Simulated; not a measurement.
# Ga4SeS3: results and run times by method

The system is a crystal of composition Ga4SeS3. A run at the HSE06 level (16 atoms, 4×4×1 k mesh) finished in 2.8 min, on 4 threads of an Intel Xeon Platinum 8375C (Ice Lake).

Cell: 16 atoms, space group Pmn2_1, edges of 7.268, 3.636 and 15.613 Å, angles of 90°, 90° and 120°, 22.33 Å³ per atom. Single points with bands on a path, computed with an electronic-structure code. Settings: plane waves to 420 eV with PAW; a 4×4×1 k mesh; no spin polarisation. Each run used 4 threads of an Intel Xeon Platinum 8375C (Ice Lake).
- PBE-D3(BJ) (also forces and stress): 9.1 s; gap 1.43 eV, pressure 0.1 GPa, largest force 0.019 eV/Å
- HSE06: 2.8 min; gap 2.15 eV

No cost ratio is given, since the runs differ in settings. The gap is 0.72 eV wider with HSE06 than with PBE-D3(BJ).

The HSE06 run was launched with `dft run input.yaml --threads 4 --pin off --max-ram 10240MiB --backend cpu --events-out ev --progress --plain --runs-dir out`.

Times are wall-clock times, each measured once on a host shared with other jobs, which makes it rough. The program was a development build of December 2026, and later builds may differ in speed. Gaps are read on the k mesh, which can miss the band edges. Results belong to these settings; their convergence is not shown here.
